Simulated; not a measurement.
# Cd2TeS: results and run times by method

The system is a crystal of composition Cd2TeS. A run at the HSE06 level (4 atoms, 4×4×4 k mesh) needed 3.3 min, on 4 threads of an Intel Xeon Platinum 8259CL (Cascade Lake). Every run below took under ten minutes.

Cell: 4 atoms, space group R3m, edges of 7.637 Å, angles of 33.4°, 30.11 Å³ per atom. Single points with bands on a path, computed with an electronic-structure code. Settings: no spin polarisation.
- PBE (plane waves to 420 eV with PAW; 8×8×8 mesh; also forces and stress): 18 s on 2 threads of an Arm Neoverse V1; gap 0.07 eV, pressure 1.2 GPa, largest force 0.020 eV/Å
- r²SCAN (plane waves to 500 eV with PAW; 8×8×8 mesh; also forces and stress): 34 s on 2 threads of an Arm Neoverse V1; gap 0.46 eV, pressure 0.0 GPa, largest force 0.005 eV/Å
- HSE06 (plane waves to 420 eV with PAW; 4×4×4 mesh; also Wannier functions): 3.3 min on 4 threads of an Intel Xeon Platinum 8259CL (Cascade Lake); gap 0.87 eV

No ratio to PBE is drawn for r²SCAN or HSE06, since the runs differ in hardware or settings.

Starting cell: 4 atoms, space group R3m, edges of 4.390, 4.390 and 7.630 Å, angles of 73.3°, 73.3° and 60°, 30.03 Å³ per atom. Relaxation of cell and atoms, run with an electronic-structure code. Settings: plane waves to 500 eV with PAW; a 9×9×10 k mesh; no spin polarisation. r²SCAN took 8.0 min on 4 threads of an Arm Neoverse N1. Result: relaxed volume 30.08 Å³/atom, gap 0.46 eV.

The HSE06 run was launched with `dft run input.yaml --threads 4 --pin off --max-ram 3686MiB --backend cpu --events-out ev --progress --plain --runs-dir out`.

Times are wall-clock times, each measured once on a host shared with other jobs, which makes it rough. The program was a development build of December 2026, and later builds may differ in speed. Gaps are read on the k mesh, which can miss the band edges. Results belong to these settings; their convergence is not shown here.
